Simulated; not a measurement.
# C3H9NSi3: results and run times by method

C3H9NSi3 (SMILES N#CC1[SiH2]C[SiH2][SiH2]1) has 16 atoms, and is taken here as neutral and with spin multiplicity 1. A run at the CCSD(T)/def2-SVP level (155 basis functions) finished in 24 s, on 4 threads of an Arm Neoverse V2. Every run below took under a minute.

Neighbour distances include: Si–Si 2.37 Å, Si–C 1.89 to 1.94 Å, C–N 1.16 Å, C–C 1.45 Å. Single points, run with an electronic-structure code. Hardware for each run: 4 threads of an Arm Neoverse V2.

| Method | Basis | Energy (hartree) | Correlation energy (hartree) | Wall time | Notes |
| --- | --- | --- | --- | --- | --- |
| MP2 | def2-TZVPP (376 functions) | −1041.24368 | −1.04316 | 11 s | 19 frozen orbitals |
| CCSD(T) | def2-SVP (155 functions) | −1040.65750 | −0.95820 | 24 s | 19 frozen orbitals |

No ratio is drawn from the two times, since the runs differ in settings.

Another geometry was used too. Neighbour distances include: Si–Si 2.32 Å, Si–C 1.90 to 1.94 Å, C–N 1.15 Å, C–C 1.42 Å. Single point, run with an electronic-structure code. Settings: def2-SVP (155 functions); no search from other starts. r²SCAN-D4 took 2.0 s on 4 threads of an Arm Neoverse V2. Result: energy −1042.38256 hartree.

The CCSD(T)/def2-SVP run was launched with `dft run input.yaml --threads 4 --pin off --max-ram 7830MiB --events-out events.jsonl --progress --plain --runs-dir runs`.

Each time is the wall time of a single run on a host shared with other jobs, which makes it rough. The times of the program are those of a development build of December 2026. Unless noted, its times include a search for a lower state from other starts. Results belong to these settings; their convergence is not shown here.
